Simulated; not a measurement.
C2H10BN at 12 levels of theory: results, times and hardware

C2H10BN has 14 atoms, and is taken here as neutral and with spin multiplicity 1. A run at the CCSD(T)/def2-TZVPP level (264 basis functions) finished in 2.1 min, on 4 threads of an Arm Neoverse V1. Every run below took under five minutes.

Neighbour distances include: C–N 1.44 Å, B–N 1.38 Å, N–H 1.01 Å, C–H 1.09 Å. No bond of normal length joins CH6BN and CH4, which come within 2.91 Å. The geometry need not be a minimum. Single points, computed with an electronic-structure code. Each run used 4 threads of an Arm Neoverse V1.

Method     Basis                       Energy (hartree)  Correlation energy (hartree)  HOMO–LUMO gap (eV)  Wall time  Notes
LDA        def2-TZVPP (264 functions)  −160.36046        –                             –                   1.1 s
PBE-D4     def2-TZVPP (264 functions)  −161.68354        –                             –                   1.8 s
B97M-V     def2-TZVPP (264 functions)  −161.91927        –                             –                   7.0 s
r²SCAN-D4  def2-TZVPP (264 functions)  −161.81231        –                             –                   3.0 s
HF         STO-3G (30 functions)       −158.76742        –                             –                   0.10 s
B3LYP-D4   def2-TZVPP (264 functions)  −161.95154        –                             –                   2.0 s
PBE0-D4    def2-TZVPP (264 functions)  −161.71449        –                             8.11                2.2 s
ωB97M-V    def2-TZVPP (264 functions)  −161.81337        –                             –                   7.5 s
B2PLYP     def2-TZVPP (264 functions)  −161.76383        –                             –                   4.2 s      4 frozen orbitals
MP2        def2-QZVPP (528 functions)  −161.53331        −0.74367                      –                   21 s       4 frozen orbitals
RPA@PBE    def2-TZVPP (264 functions)  −161.95903        −1.21605                      –                   4.5 s      4 frozen orbitals
CCSD(T)    def2-TZVPP (264 functions)  −161.56055        −0.77934                      –                   2.1 min    4 frozen orbitals

At the same numerical settings on the same kind of machine, B2PLYP/def2-TZVPP took about 2.4 times as long as PBE-D4/def2-TZVPP, RPA@PBE/def2-TZVPP about 2.5 times and CCSD(T)/def2-TZVPP about 72 times. No ratio to PBE-D4/def2-TZVPP is drawn for MP2/def2-QZVPP, since the runs differ in settings.

The CCSD(T)/def2-TZVPP run was launched with:
    dft run in.yaml --threads 4 --pin off --events-out ev --progress --plain --max-ram 9574MiB

Times are wall-clock times, each measured once on a host shared with other jobs, which makes it rough. The program was a development build of December 2026, and later builds may differ in speed. Unless noted, its times include a search for a lower state from other starts. The results hold for the settings shown, and need not be converged.
